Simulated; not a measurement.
What r²SCAN and PBE0 cost for C3H11AlOS

C3H11AlOS (SMILES CC[SH+][AlH-]([CH3])[OH]) has 17 atoms, and is taken here as neutral and with spin multiplicity 3, which need not be its ground state. A run at the PBE0/def2-SVPD level (222 basis functions) took 37 s, on 2 threads of an Arm Neoverse V2. Every run below took under a minute.

Neighbour distances include: Al–S 2.56 Å, C–S 1.83 Å, Al–O 1.75 Å, Al–C 1.96 Å. Single point, computed with an electronic-structure code. Settings: def2-SVPD (222 functions); unrestricted. PBE0 took 37 s on 2 threads of an Arm Neoverse V2. Result: energy −835.83674 hartree.

Another geometry was used too. Neighbour distances include: Al–S 2.57 Å, C–S 1.84 Å, Al–O 1.66 Å, Al–C 2.00 Å. Single point, run with an electronic-structure code. Settings: def2-SVP (147 functions); unrestricted; no search from other starts. r²SCAN-D4 took 8.7 s on 2 threads of an Arm Neoverse V2. Result: energy −836.12058 hartree.

The PBE0/def2-SVPD run was launched with:
    dft run input.yaml --threads 2 --pin off --max-ram 6090MiB --events-out events.jsonl --progress --plain --runs-dir runs

Times are wall-clock times, each measured once on a shared host, where other jobs can slow it. The program was a development build of December 2026, and later builds may differ in speed. Unless noted, its times include a search for a lower state from other starts. Results belong to these settings; their convergence is not shown here.
